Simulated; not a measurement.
# The cost of calculations on CH4TeZn

CH4TeZn (SMILES [CH3][Zn][TeH]) has 7 atoms, and is taken here as neutral and with spin multiplicity 3, which need not be its ground state. A run at the PBE0/def2-TZVPD level (183 basis functions) needed 20 s, on 2 threads of an Arm Neoverse V2. Every run below took under a minute.

Neighbour distances: Zn–Te 2.52 Å, Zn–C 1.96 Å, Te–H 1.67 Å, C–H 1.10 Å. Single point, run with an electronic-structure code. Settings: def2-TZVPD (183 functions); unrestricted; core potential. PBE0 took 20 s on 2 threads of an Arm Neoverse V2. Result: energy −2087.54767 hartree.

Another geometry was used too. Neighbour distances: Zn–Te 2.52 Å, Zn–C 2.03 Å, Te–H 1.65 Å, C–H 1.09 Å. Single point, computed with an electronic-structure code. Settings: def2-SVP (91 functions); unrestricted; no search from other starts; core potential. r²SCAN-D4 took 3.3 s on 2 threads of an Arm Neoverse V2. Result: energy −2087.57607 hartree.

The PBE0/def2-TZVPD run was launched with `dft run input.yaml --threads 2 --pin off --max-ram 4350MiB --events-out events.jsonl --progress --plain --runs-dir runs`.

Each time is the wall time of a single run on a host shared with other jobs, which makes it rough. The program was a development build of December 2026, and later builds may differ in speed. Unless noted, its times include a search for a lower state from other starts. The results hold for the settings shown, and need not be converged.
